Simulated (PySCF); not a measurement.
# C4H14AlNSi2: results and run times by method

C4H14AlNSi2 (SMILES [SiH3][N]([SiH3])[Al]1[CH2]CC[CH2]1) has 22 atoms, and is taken here as neutral and with spin multiplicity 1. An NMR calculation at the B3LYP/pcSseg-1 level (227 basis functions) took 44 s in PySCF, on 1 thread of an Arm Neoverse V1.

Neighbour distances include: Si–N 1.75 Å, Al–N 1.81 Å, Al–C 1.96 Å, C–C 1.54 Å. NMR calculations, computed with PySCF 2.14.0 (with in-house routines). Settings: pcSseg-1 (227 functions); density fitting. Each run used 1 thread of an Arm Neoverse V1.

| Method | Mean C shielding (ppm) | Mean H shielding (ppm) | HOMO–LUMO gap (eV) | Wall time | Notes |
| --- | --- | --- | --- | --- | --- |
| B3LYP | 161.3 | 28.86 | 6.31 | 44 s |  |
| PBE0 | 167.5 | 28.70 | 6.72 | 46 s | also field gradients |

No cost ratio is given, since the runs differ in settings.

Times are wall-clock times, each measured once on a host shared with other jobs, which makes it rough. Results belong to these settings; their convergence is not shown here.
